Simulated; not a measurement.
# TiO4: results and run times by method

TiO4 has 5 atoms, and is taken here as neutral and with spin multiplicity 3, which need not be its ground state. A run at the PBE0-D4/def2-TZVP level (169 basis functions) needed 8.0 s, on 4 threads of an Arm Neoverse V1, building on an earlier run.

Neighbour distances: Ti–O 1.80 to 2.04 Å, O–O 1.30 to 1.43 Å. Single points, computed with an electronic-structure code. Settings: unrestricted; no search from other starts. Each run used 4 threads of an Arm Neoverse V1.

| Method | Basis | Energy (hartree) | Wall time | Notes |
| --- | --- | --- | --- | --- |
| LDA | def2-TZVP (169 functions) | −1146.26246 | 1.6 s | started from an earlier run |
| PBE-D4 | def2-TZVP (169 functions) | −1149.89670 | 3.0 s | started from an earlier run |
| r²SCAN-D4 | def2-TZVP (169 functions) | −1150.22853 | 6.0 s | started from an earlier run |
| HF | 6-31G (63 functions) | −1147.55293 | 0.70 s |  |
| B3LYP-D4 | 6-31G (63 functions) | −1150.10503 | 2.6 s |  |
| CAM-B3LYP-D4 | def2-TZVP (169 functions) | −1150.32632 | 9.0 s | started from an earlier run |
| PBE0-D4 | def2-TZVP (169 functions) | −1149.87145 | 8.0 s | started from an earlier run |

No ratio to PBE-D4/def2-TZVP is drawn for the higher levels, because of different settings or a start from an earlier run.

The PBE0-D4/def2-TZVP run was launched with `dft run in.yaml --threads 4 --pin off --events-out ev --progress --plain --max-ram 4787MiB`.

Each time is the wall time of a single run on a host shared with other jobs, which makes it rough. The program was a development build of December 2026, and later builds may differ in speed. Results belong to these settings; their convergence is not shown here.
